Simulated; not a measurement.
# What BLYP and CCSD(T) cost for CH6FInSi

CH6FInSi (SMILES F[CH]([SiH3])[InH2]) has 10 atoms, and is taken here as neutral and with spin multiplicity 1. A run at the CCSD(T)/def2-TZVPP level (238 basis functions) needed 2.4 min, on 4 threads of an Arm Neoverse V1. Every run below took under five minutes.

Neighbour distances include: In–C 2.21 Å, Si–C 1.87 Å, C–F 1.42 Å, In–H 1.72 Å. Single points, run with an electronic-structure code. Settings: core potential. Each one ran with 4 threads of an Arm Neoverse V1.

| Method | Basis | Energy (hartree) | Correlation energy (hartree) | HOMO–LUMO gap (eV) | Dipole (D) | Wall time | Notes |
| --- | --- | --- | --- | --- | --- | --- | --- |
| BLYP-D4 | def2-TZVPP (238 functions) | −621.12565 | – | 3.20 | – | 2.3 s |  |
| revPBE-D4 | def2-TZVPP (238 functions) | −621.15653 | – | 3.35 | – | 2.0 s |  |
| B97M-V | def2-TZVPP (238 functions) | −621.08834 | – | 3.60 | – | 8.5 s |  |
| r²SCAN-D4 | def2-TZVPP (238 functions) | −621.17034 | – | 3.78 | 1.35 | 4.8 s | also forces |
| HSE06-D4 | def2-TZVPP (238 functions) | −620.91220 | – | 4.48 | – | 3.2 s |  |
| PBE0-D4 | def2-TZVPP (238 functions) | −620.92757 | – | 5.23 | – | 2.9 s |  |
| r²SCAN0-D4 | def2-TZVPP (238 functions) | −621.11498 | – | 5.55 | – | 4.9 s |  |
| B2PLYP | def2-TZVPP (238 functions) | −620.76084 | – | – | – | 5.5 s | 11 frozen orbitals |
| MP2 | def2-QZVPP (446 functions) | −620.04290 | −1.07519 | – | – | 18 s | 11 frozen orbitals |
| RPA@PBE | def2-TZVPP (238 functions) | −620.24550 | −1.36121 | – | – | 5.5 s | 11 frozen orbitals |
| CCSD(T) | def2-TZVPP (238 functions) | −619.85804 | −0.90706 | – | – | 2.4 min | 11 frozen orbitals |

With matching settings and hardware, B2PLYP/def2-TZVPP took about 2.4 times as long as BLYP-D4/def2-TZVPP, RPA@PBE/def2-TZVPP about 2.4 times and CCSD(T)/def2-TZVPP about 64 times. No ratio to BLYP-D4/def2-TZVPP is drawn for r²SCAN-D4/def2-TZVPP or MP2/def2-QZVPP, since the runs differ in settings.

The CCSD(T)/def2-TZVPP run was launched with `dft run in.yaml --threads 4 --pin off --events-out ev --progress --plain --max-ram 10444MiB`.

Each time is the wall time of a single run on a shared host, where other jobs can slow it. The times of the program are those of a development build of December 2026. Unless noted, its times include a search for a lower state from other starts. Results belong to these settings; their convergence is not shown here.
